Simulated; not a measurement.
# What r²SCAN and CCSD(T) cost for C5H2ClNSe

C5H2ClNSe (SMILES N#Cc1ccc(Cl)[se]1) has 10 atoms, and is taken here as neutral and with spin multiplicity 1. A run at the CCSD(T)/def2-SVP level (144 basis functions) needed 55 s, on 2 threads of an Arm Neoverse V2. Every run below took under a minute.

Neighbour distances include: C–Se 1.88 to 1.90 Å, C–Cl 1.72 Å, C–N 1.18 Å, C–C 1.38 to 1.42 Å. Single points, computed with an electronic-structure code. Each one ran with 2 threads of an Arm Neoverse V2.

| Method | Basis | Energy (hartree) | Correlation energy (hartree) | Wall time | Notes |
| --- | --- | --- | --- | --- | --- |
| MP2 | def2-TZVPP (304 functions) | −3105.77386 | −1.42909 | 17 s | 20 frozen orbitals |
| CCSD(T) | def2-SVP (144 functions) | −3104.85596 | −1.24553 | 55 s | 20 frozen orbitals |

No cost ratio is given, since the runs differ in settings.

Another geometry was used too. Neighbour distances include: C–Se 1.87 to 1.88 Å, C–Cl 1.70 Å, C–N 1.15 Å, C–C 1.36 to 1.41 Å. Single point, run with an electronic-structure code. Settings: def2-SVP (144 functions); no search from other starts. r²SCAN-D4 took 3.9 s on 2 threads of an Arm Neoverse V2. Result: energy −3107.40907 hartree, HOMO–LUMO gap 3.66 eV.

The CCSD(T)/def2-SVP run was launched with `dft run input.yaml --threads 2 --pin off --max-ram 5220MiB --events-out events.jsonl --progress --plain --runs-dir runs`.

Each time is the wall time of a single run on a host shared with other jobs, which makes it rough. The times of the program are those of a development build of December 2026. Unless noted, its times include a search for a lower state from other starts. Results belong to these settings; their convergence is not shown here.
